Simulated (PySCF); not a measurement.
# P4Se3: results and run times by method

P4Se3 has 7 atoms, and is taken here as neutral and with spin multiplicity 1. An NMR calculation at the PBE0/pcSseg-1 level (219 basis functions) needed 62 s in PySCF, on 1 thread of an Arm Neoverse V1. Every run below took under five minutes.

Neighbour distances: P–Se 2.25 to 2.26 Å, P–P 2.25 Å. NMR calculations, run with PySCF 2.14.0 (with in-house routines). Settings: pcSseg-1 (219 functions); density fitting. Hardware for each run: 1 thread of an Arm Neoverse V1.

| Method | HOMO–LUMO gap (eV) | Wall time | Notes |
| --- | --- | --- | --- |
| PBE0 | 4.62 | 62 s | also field gradients, a triplet excitation and fields on a grid |
| ωB97X-D | 7.99 | 66 s |  |

No cost ratio is given, since the runs differ in settings.

Each time is the wall time of a single run on a host shared with other jobs, which makes it rough. Results belong to these settings; their convergence is not shown here.
